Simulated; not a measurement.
# Timings for C5H5NOSi: HF and r²SCAN

C5H5NOSi (SMILES N#CC1=CC(O)=C[SiH2]1) has 13 atoms, and is taken here as neutral and with spin multiplicity 1. A run at the r²SCAN-D4/def2-SVP level (141 basis functions) took 2.0 s, on 2 threads of an Intel Xeon 6975P-C (Granite Rapids).

Neighbour distances include: Si–C 1.87 to 1.91 Å, C–O 1.35 Å, C–N 1.15 Å, C–C 1.35 to 1.46 Å. Single points, computed with an electronic-structure code. Each run used 2 threads of an Intel Xeon 6975P-C (Granite Rapids).

| Method | Basis | Energy (hartree) | HOMO–LUMO gap (eV) | Wall time | Notes |
| --- | --- | --- | --- | --- | --- |
| r²SCAN-D4 | def2-SVP (141 functions) | −612.41878 | 2.77 | 2.0 s | no search from other starts |
| HF | STO-3G (49 functions) | −603.05457 | – | 0.32 s |  |

No ratio is drawn from the two times, since the runs differ in settings.

The r²SCAN-D4/def2-SVP run was launched with `dft run input.yaml --threads 2 --pin off --max-ram 5220MiB --events-out events.jsonl --progress --plain --runs-dir runs`.

Times are wall-clock times, each measured once on a host shared with other jobs, which makes it rough. The times of the program are those of a development build of December 2026. Unless noted, its times include a search for a lower state from other starts. Results belong to these settings; their convergence is not shown here.
